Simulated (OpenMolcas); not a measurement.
# Timings for C13H12: HF and PBE50

C13H12 (SMILES c1ccc(Cc2ccccc2)cc1) has 25 atoms, and is taken here as neutral and with spin multiplicity 1. A run at the PBE50/3-21G level (141 basis functions) needed 38 s in OpenMolcas, on 1 thread of an Arm Neoverse V1.

Neighbour distances: C–C 1.38 to 1.51 Å, C–H 1.08 to 1.09 Å. Single points, run with OpenMolcas 26.06. Each one ran with 1 thread of an Arm Neoverse V1.

| Method | Basis | Energy (hartree) | HOMO–LUMO gap (eV) | Dipole (D) | Wall time | Notes |
| --- | --- | --- | --- | --- | --- | --- |
| HF | ANO-S-MB (77 functions) | −498.23282 | 13.08 | 0.23 | 16 s |  |
| PBE50 | 3-21G (141 functions) | −499.32958 | 8.59 | 0.06 | 38 s | also forces |

No ratio is drawn from the two times, since the runs differ in settings.

The PBE50/3-21G run was launched with `pymolcas job.input > job.log`.

Each time is the wall time of a single run on a shared host, where other jobs can slow it. The results hold for the settings shown, and need not be converged.
